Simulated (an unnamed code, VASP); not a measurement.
The cost of calculations on CsAuCl4

The system is a crystal of composition CsAuCl4. A relaxation of cell and atoms at the r²SCAN+rVV10 level (6 atoms, 4×6×4 k mesh) needed 7.0 min in the unnamed code, on 2 threads of an Arm Neoverse V1.

Starting cell: 6 atoms, space group P2/m, edges of 6.134, 3.989 and 7.513 Å, angles of 90°, 102.4° and 90°, 29.92 Å³ per atom. Relaxation of cell and atoms, run with the unnamed code. Settings: plane waves to 500 eV with PAW; a 4×6×4 k mesh; no spin polarisation. r²SCAN+rVV10 took 7.0 min on 2 threads of an Arm Neoverse V1. Result: relaxed volume 31.14 Å³/atom, no gap.

Another cell: 6 atoms, space group P2/m, edges of 6.135, 3.988 and 8.620 Å, angles of 90°, 121.7° and 90°, 29.92 Å³ per atom. Single point with forces and stress, computed with VASP 6.6.1. Settings: plane waves to 500 eV with PAW (Au, Cl, Cs_sv); a 4×6×4 k mesh; no spin polarisation; PBEsol. Result: no gap, pressure −0.1 GPa, largest force 0.014 eV/Å.

The r²SCAN+rVV10 run was launched with:
    dft run input.yaml --threads 2 --pin off --max-ram 2211MiB --backend cpu --events-out ev --progress --plain --runs-dir out

Each time is the wall time of a single run on a shared host, where other jobs can slow it. The unnamed code was a development build of December 2026, and later builds may differ in speed. The results hold for the settings shown, and need not be converged.
